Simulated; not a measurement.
# What r²SCAN and CCSD(T) cost for C3H9BO2Si

C3H9BO2Si (SMILES OB(O[SiH3])C1CC1) has 16 atoms, and is taken here as neutral and with spin multiplicity 1. A run at the CCSD(T)/def2-SVP level (147 basis functions) needed 30 s, on 4 threads of an Arm Neoverse V1.

Neighbour distances include: Si–O 1.67 Å, B–O 1.36 to 1.37 Å, C–C 1.48 to 1.52 Å, B–C 1.56 Å. Single points, run with an electronic-structure code. Each run used 4 threads of an Arm Neoverse V1.

| Method | Basis | Energy (hartree) | Correlation energy (hartree) | Wall time | Notes |
| --- | --- | --- | --- | --- | --- |
| MP2 | def2-TZVPP (354 functions) | −583.64849 | −1.19653 | 9.0 s | 11 frozen orbitals |
| CCSD(T) | def2-SVP (147 functions) | −583.06221 | −1.05501 | 30 s | 11 frozen orbitals |

No ratio is drawn from the two times, since the runs differ in settings.

Another geometry was used too. Neighbour distances include: Si–O 1.61 Å, B–O 1.35 Å, C–C 1.49 to 1.51 Å, B–C 1.57 Å. Single point, run with an electronic-structure code. Settings: def2-SVP (147 functions); no search from other starts. r²SCAN-D4 took 2.0 s on 4 threads of an Arm Neoverse V1. Result: energy −584.13668 hartree.

The CCSD(T)/def2-SVP run was launched with `dft run input.yaml --threads 4 --pin off --max-ram 7830MiB --events-out events.jsonl --progress --plain --runs-dir runs`.

Each time is the wall time of a single run on a shared host, where other jobs can slow it. The program was a development build of December 2026, and later builds may differ in speed. Unless noted, its times include a search for a lower state from other starts. Results belong to these settings; their convergence is not shown here.
